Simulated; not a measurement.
CH5NTe at 3 levels of theory: results, times and hardware

CH5NTe (SMILES C[NH2+][Te-]) has 8 atoms, and is taken here as neutral and with spin multiplicity 1. A run at the CCSD(T)/def2-TZVP level (142 basis functions) finished in 61 s, on 1 thread of an Arm Neoverse V1. Every run below took under five minutes.

Neighbour distances: N–Te 2.25 Å, C–N 1.44 Å, N–H 1.01 Å, C–H 1.09 Å. Single points, computed with an electronic-structure code. Each run used 1 thread of an Arm Neoverse V1.

Method     Basis                    Energy (hartree)  Wall time  Notes
r²SCAN-D4  def2-SVP (79 functions)  −363.83022        2.4 s      no search from other starts; core potential
HF         STO-3G (42 functions)    −6641.14890       0.46 s

No ratio is drawn from the two times, since the runs differ in settings.

Another geometry was used too. Neighbour distances: N–Te 2.28 Å, C–N 1.49 Å, N–H 1.03 Å, C–H 1.10 to 1.11 Å. Single point, run with an electronic-structure code. Settings: def2-TZVP (142 functions); core potential. CCSD(T) (6 frozen orbitals) took 61 s on 1 thread of an Arm Neoverse V1. Result: energy −363.11859 hartree, correlation energy −0.86755 hartree.

The CCSD(T)/def2-TZVP run was launched with:
    dft run input.yaml --threads 1 --pin off --max-ram 2610MiB --events-out events.jsonl --progress --plain --runs-dir runs

Times are wall-clock times, each measured once on a host shared with other jobs, which makes it rough. The times of the program are those of a development build of December 2026. Unless noted, its times include a search for a lower state from other starts. The results hold for the settings shown, and need not be converged.
